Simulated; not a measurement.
# Timings for CsLi2F3: PBE, HSE06 and more

The system is a crystal of composition CsLi2F3. A run at the HSE06 level (6 atoms, 6×6×6 k mesh) finished in 6.5 min, on 4 threads of an Intel Xeon at 2.5 GHz (Skylake/Cascade Lake). Every run below took under ten minutes.

Cell: 6 atoms, space group I4/mmm, edges of 5.759 Å, angles of 139.3°, 139.3° and 59°, 13.42 Å³ per atom. Single points with forces and stress, run with an electronic-structure code. Settings: no spin polarisation.
- PBE (plane waves to 420 eV with PAW; 6×6×6 mesh): 2.2 s on 4 threads of an Arm Neoverse N1; gap 7.35 eV, pressure 2.3 GPa, largest force 0.010 eV/Å
- r²SCAN (plane waves to 500 eV with PAW; 10×10×10 mesh; also bands on a path): 16 s on 4 threads of an Intel Xeon at 2.5 GHz (Skylake/Cascade Lake); gap 8.16 eV, pressure 0.0 GPa, largest force 0.001 eV/Å
- HSE06 (plane waves to 420 eV with PAW; 6×6×6 mesh; also bands on a path and fields on a grid): 6.5 min on 4 threads of an Intel Xeon at 2.5 GHz (Skylake/Cascade Lake); gap 9.35 eV, pressure 0.8 GPa, largest force 0.027 eV/Å
- PBE0 (plane waves to 420 eV with PAW; 6×6×6 mesh; also bands on a path and fields on a grid): 1.9 min on 4 threads of an Arm Neoverse V2; gap 10.09 eV, pressure 0.7 GPa, largest force 0.024 eV/Å

No ratio to PBE is drawn for r²SCAN, HSE06 or PBE0, since the runs differ in hardware and settings. The gap is 2.00 eV wider with HSE06 than with PBE.

Starting cell: 6 atoms, space group I4/mmm, edges of 5.883 Å, angles of 139.6°, 139.6° and 58.4°, 14.11 Å³ per atom. Relaxations of cell and atoms, run with an electronic-structure code. Settings: an 8×8×8 k mesh; no spin polarisation. Each run used 4 threads of an Arm Neoverse V2.
- LDA (plane waves to 420 eV with PAW): 12 s; relaxed volume 12.41 Å³/atom, gap 7.21 eV
- r²SCAN (plane waves to 500 eV with PAW): 17 s; relaxed volume 13.42 Å³/atom, gap 8.16 eV

No cost ratio is given, since the runs differ in settings.

The HSE06 run was launched with `dft run input.yaml --threads 4 --pin off --max-ram 4608MiB --backend cpu --events-out ev --progress --plain --runs-dir out`.

Times are wall-clock times, each measured once on a host shared with other jobs, which makes it rough. The times of the program are those of a development build of December 2026. Gaps are read on the k mesh, which can miss the band edges. The results hold for the settings shown, and need not be converged.
